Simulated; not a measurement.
# C5H9FSe at 3 levels of theory: results, times and hardware

C5H9FSe (SMILES CC1CCC(F)[Se]1) has 16 atoms, and is taken here as neutral and with spin multiplicity 1. A run at the CCSD(T)/def2-SVP level (161 basis functions) finished in 89 s, on 4 threads of an Arm Neoverse V1. Every run below took under five minutes.

Neighbour distances: C–Se 1.96 to 1.98 Å, C–F 1.37 Å, C–C 1.51 to 1.53 Å, C–H 1.10 Å. Single points, computed with an electronic-structure code. Hardware for each run: 4 threads of an Arm Neoverse V1.

| Method | Basis | Energy (hartree) | Correlation energy (hartree) | Wall time | Notes |
| --- | --- | --- | --- | --- | --- |
| MP2 | def2-TZVPP (360 functions) | −2695.35464 | −1.38130 | 21 s | 15 frozen orbitals |
| CCSD(T) | def2-SVP (161 functions) | −2694.55417 | −1.21774 | 89 s | 15 frozen orbitals |

No cost ratio is given, since the runs differ in settings.

Another geometry was used too. Neighbour distances: C–Se 1.99 to 2.01 Å, C–F 1.36 Å, C–C 1.52 Å, C–H 1.09 to 1.10 Å. Single point, computed with an electronic-structure code. Settings: def2-SVP (161 functions); no search from other starts. r²SCAN-D4 took 3.3 s on 4 threads of an Arm Neoverse V1. Result: energy −2696.66640 hartree.

The CCSD(T)/def2-SVP run was launched with `dft run input.yaml --threads 4 --pin off --max-ram 7830MiB --events-out events.jsonl --progress --plain --runs-dir runs`.

Times are wall-clock times, each measured once on a shared host, where other jobs can slow it. The program was a development build of December 2026, and later builds may differ in speed. Unless noted, its times include a search for a lower state from other starts. Results belong to these settings; their convergence is not shown here.
